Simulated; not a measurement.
Si2NH5Br at 2 levels of theory: results, times and hardware

Si2NH5Br (SMILES N[SiH]([SiH2+])Br) has 9 atoms, and is taken here with a charge of +1 and with spin multiplicity 1. A run at the r²SCAN-D4/def2-SVP level (107 basis functions) finished in 1.0 s, on 2 threads of an Intel Xeon 6975P-C (Granite Rapids).

Neighbour distances include: Si–Br 2.22 Å, Si–Si 2.40 Å, Si–N 1.70 Å, Si–H 1.46 to 1.47 Å. Single points, run with an electronic-structure code. Each run used 2 threads of an Intel Xeon 6975P-C (Granite Rapids).

Method     Basis                     Energy (hartree)  HOMO–LUMO gap (eV)  Wall time  Notes
r²SCAN-D4  def2-SVP (107 functions)  −3210.01425       1.41                1.0 s      no search from other starts
HF         STO-3G (46 functions)     −3172.37221       –                   0.14 s

No cost ratio is given, since the runs differ in settings.

The r²SCAN-D4/def2-SVP run was launched with:
    dft run input.yaml --threads 2 --pin off --max-ram 4350MiB --events-out events.jsonl --progress --plain --runs-dir runs

Each time is the wall time of a single run on a shared host, where other jobs can slow it. The times of the program are those of a development build of December 2026. Unless noted, its times include a search for a lower state from other starts. Results belong to these settings; their convergence is not shown here.
